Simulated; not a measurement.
# What PBE0 and CCSD(T) cost for C3H2Na

C3H2Na (SMILES [CH2-]C#[C][Na]) has 6 atoms, and is taken here with a charge of −1 and with spin multiplicity 3, which need not be its ground state. A run at the CCSD(T)/def2-SVPD level (94 basis functions) finished in 19 s, on 1 thread of an Intel Xeon 6975P-C (Granite Rapids).

Neighbour distances: Na–C 2.36 Å, C–C 1.27 to 1.37 Å, C–H 1.10 Å. Single points, run with an electronic-structure code. Settings: unrestricted. Each run used 1 thread of an Intel Xeon 6975P-C (Granite Rapids).

| Method | Basis | Energy (hartree) | Correlation energy (hartree) | Wall time | Notes |
| --- | --- | --- | --- | --- | --- |
| PBE0 | def2-TZVPD (164 functions) | −277.51956 | – | 8.7 s | also forces |
| MP2 | def2-TZVPPD (180 functions) | −277.19123 | −0.60239 | 16 s | 4 frozen orbitals |
| CCSD(T) | def2-SVPD (94 functions) | −276.83280 | −0.43070 | 19 s | 4 frozen orbitals |

No ratio to PBE0/def2-TZVPD is drawn for MP2/def2-TZVPPD or CCSD(T)/def2-SVPD, since the runs differ in settings. The highest filled level lies above zero in at least one run, where the extra charge is then held only by the finite basis. ⟨S²⟩ of the unrestricted determinant reaches 2.21, against 2.00 for a pure spin state.

The CCSD(T)/def2-SVPD run was launched with `dft run input.yaml --threads 1 --pin off --max-ram 2610MiB --events-out events.jsonl --progress --plain --runs-dir runs`.

Times are wall-clock times, each measured once on a host shared with other jobs, which makes it rough. The program was a development build of December 2026, and later builds may differ in speed. Unless noted, its times include a search for a lower state from other starts. The results hold for the settings shown, and need not be converged.
